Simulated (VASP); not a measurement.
# Timings for CsSi2HO5: PBE and r²SCAN

The system is a periodic cell of composition CsSi2HO5. A run at the r²SCAN level (36 atoms, 5×3×2 k mesh) took 6.8 min in VASP, on one NVIDIA H100 GPU and 4 MPI ranks on an AMD EPYC 7R13 (Zen 3).

Cell: 36 atoms, space group Pnma, edges of 5.049, 8.984 and 13.041 Å, angles of 90°, 16.43 Å³ per atom. Single points with forces, stress and field gradients, run with VASP 6.6.1. Settings: a 5×3×2 k mesh; no spin polarisation. Each run used one NVIDIA H100 GPU and 4 MPI ranks on an AMD EPYC 7R13 (Zen 3).

| Method | Basis | Gap (eV) | Pressure (GPa) | Largest force (eV/Å) | Wall time |
| --- | --- | --- | --- | --- | --- |
| PBE | PAW (Cs_sv, H, O, Si), 520 eV | 4.79 | 0.6 | 1.173 | 3.3 min |
| r²SCAN | PAW (Cs_sv, H, O, Si), 580 eV | 5.32 | −2.8 | 1.214 | 6.8 min |

No ratio is drawn from the two times, since the runs differ in settings. The forces show that the atoms are well away from equilibrium. The time of r²SCAN includes a first step with PBE, which took 3.0 min. A busy host probably lengthened the runs of PBE and r²SCAN.

Each step of the r²SCAN run was launched with `mpirun -np 4 vasp_std > vasp.out`.

Times are wall-clock times, each measured once on a shared host, where other jobs can slow it. Other jobs may have used the GPU too. Gaps are read on the k mesh, which can miss the band edges. Results belong to these settings; their convergence is not shown here.
